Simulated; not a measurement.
# MgZnS2 at 5 levels of theory: results, times and hardware

The system is a crystal of composition MgZnS2. A run at the G₀W₀@PBE level (4 atoms, 4×4×4 k mesh) needed 5.3 min, on 2 threads of an Arm Neoverse N1. Every run below took under ten minutes.

Cell: 4 atoms, space group P-4m2, edges of 3.902, 3.902 and 5.542 Å, angles of 90°, 21.09 Å³ per atom. Single points, run with an electronic-structure code. Settings: no spin polarisation. Hardware for each run: 2 threads of an Arm Neoverse N1.
- PBE (plane waves to 420 eV with PAW; 6×6×6 mesh; also forces, stress and bands on a path): 15 s; gap 2.65 eV, pressure 1.6 GPa, largest force 0.055 eV/Å
- r²SCAN (plane waves to 500 eV with PAW; 6×6×6 mesh; also forces, stress and bands on a path): 21 s; gap 3.23 eV, pressure 0.0 GPa, largest force 0.004 eV/Å
- HSE06 (plane waves to 420 eV with PAW; 4×4×4 mesh; also forces, stress and bands on a path): 1.9 min; gap 3.81 eV, pressure 0.8 GPa, largest force 0.109 eV/Å
- PBE0 (plane waves to 420 eV with PAW; 4×4×4 mesh; also forces, stress, bands on a path and fields on a grid): 1.9 min; gap 4.49 eV, pressure 0.6 GPa, largest force 0.097 eV/Å
- G₀W₀@PBE (plane waves to 420 eV with PAW; 4×4×4 mesh; 251 empty bands; screening to 120 eV; contour deformation): 5.3 min; gap 3.99 eV

No ratio to PBE is drawn for the higher levels, since the runs differ in settings. The 3.99 eV of G₀W₀@PBE is a quasiparticle gap; its starting point has 2.65 eV.

Starting cell: 4 atoms, space group P-4m2, edges of 3.935, 3.935 and 5.582 Å, angles of 90°, 21.61 Å³ per atom. Relaxation of cell and atoms, run with an electronic-structure code. Further output: fields on a grid. Settings: plane waves to 500 eV with PAW; a 6×6×4 k mesh; no spin polarisation. r²SCAN took 50 s on 2 threads of an Arm Neoverse N1. Result: relaxed volume 21.09 Å³/atom, gap 3.23 eV.

The G₀W₀@PBE run was launched with `dft run input.yaml --threads 2 --pin off --max-ram 2211MiB --backend cpu --events-out ev --progress --plain --runs-dir out`.

Each time is the wall time of a single run on a shared host, where other jobs can slow it. The times of the program are those of a development build of December 2026. Gaps are read on the k mesh, which can miss the band edges. Results belong to these settings; their convergence is not shown here.
